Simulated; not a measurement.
# C6H4Si at 3 levels of theory: results, times and hardware

C6H4Si (SMILES C#CC#CC#C[SiH3]) has 11 atoms, and is taken here as neutral and with spin multiplicity 1. A run at the CCSD(T)/def2-SVP level (122 basis functions) needed 15 s, on 2 threads of an Arm Neoverse V2. Every run below took under a minute.

Neighbour distances: Si–C 1.83 Å, C–C 1.22 to 1.36 Å, Si–H 1.49 Å, C–H 1.07 Å. Single points, computed with an electronic-structure code. Each run used 2 threads of an Arm Neoverse V2.
- MP2 (def2-TZVPP, 284 functions; 11 frozen orbitals): 7.2 s; energy −519.40090 hartree, correlation energy −1.01885 hartree
- CCSD(T) (def2-SVP, 122 functions; 11 frozen orbitals): 15 s; energy −518.94705 hartree, correlation energy −0.92344 hartree

No cost ratio is given, since the runs differ in settings.

Another geometry was used too. Neighbour distances: Si–C 1.84 Å, C–C 1.21 to 1.35 Å, Si–H 1.47 Å, C–H 1.05 Å. Single point, computed with an electronic-structure code. Settings: def2-SVP (122 functions); no search from other starts. r²SCAN-D4 took 2.0 s on 2 threads of an Arm Neoverse V2. Result: energy −519.92041 hartree, HOMO–LUMO gap 3.80 eV.

The CCSD(T)/def2-SVP run was launched with `dft run input.yaml --threads 2 --pin off --max-ram 5220MiB --events-out events.jsonl --progress --plain --runs-dir runs`.

Times are wall-clock times, each measured once on a host shared with other jobs, which makes it rough. The times of the program are those of a development build of December 2026. Unless noted, its times include a search for a lower state from other starts. The results hold for the settings shown, and need not be converged.
